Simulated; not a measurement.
# C3H5NO at 2 levels of theory: results, times and hardware

C3H5NO has 10 atoms, and is taken here with a charge of +1 and with spin multiplicity 2. A run at the B97/ANO-RCC-VTZP level (220 basis functions) needed 32 s, on 4 threads of an Intel Xeon Platinum 8375C (Ice Lake).

Neighbour distances include: C–O 1.33 Å, C–N 1.28 to 1.49 Å, C–C 1.49 to 1.55 Å, O–H 0.97 Å. Single points, computed with an electronic-structure code. Settings: unrestricted.

| Method | Basis | Energy (hartree) | Wall time | Hardware | Notes |
| --- | --- | --- | --- | --- | --- |
| B97 | ANO-RCC-VTZP (220 functions) | −247.05513 | 32 s | 4 threads, Intel Xeon Platinum 8375C (Ice Lake) |  |
| ωB97M-V | STO-3G (30 functions) | −243.76021 | 8.0 s | 2 threads, Intel Xeon Platinum 8488C (Sapphire Rapids) | also forces |

No ratio is drawn from the two times, since the runs differ in hardware and settings.

The B97/ANO-RCC-VTZP run was launched with `dft run in.yaml --threads 4 --pin off --events-out ev --progress --plain --max-ram 10444MiB`.

Times are wall-clock times, each measured once on a host shared with other jobs, which makes it rough. The times of the program are those of a development build of December 2026. Unless noted, its times include a search for a lower state from other starts. Results belong to these settings; their convergence is not shown here.
